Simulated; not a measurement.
# The cost of calculations on Si2PH6F

Si2PH6F (SMILES F[SiH2][SiH-][PH3+]) has 10 atoms, and is taken here as neutral and with spin multiplicity 1. A run at the r²SCAN-D4/def2-SVP level (98 basis functions) finished in 1.9 s, on 2 threads of an Intel Xeon Platinum 8259CL (Cascade Lake). Every run below took under ten seconds.

Neighbour distances include: Si–P 2.34 Å, Si–Si 2.32 Å, Si–F 1.63 Å, P–H 1.38 to 1.42 Å. Single points, computed with an electronic-structure code. Each one ran with 2 threads of an Intel Xeon Platinum 8259CL (Cascade Lake).
- r²SCAN-D4 (def2-SVP, 98 functions; no search from other starts): 1.9 s; energy −1023.27464 hartree, HOMO–LUMO gap 2.81 eV
- HF (STO-3G, 38 functions): 0.30 s; energy −1009.57047 hartree

No cost ratio is given, since the runs differ in settings.

The r²SCAN-D4/def2-SVP run was launched with `dft run input.yaml --threads 2 --pin off --max-ram 4350MiB --events-out events.jsonl --progress --plain --runs-dir runs`.

Each time is the wall time of a single run on a shared host, where other jobs can slow it. The program was a development build of December 2026, and later builds may differ in speed. Unless noted, its times include a search for a lower state from other starts. Results belong to these settings; their convergence is not shown here.
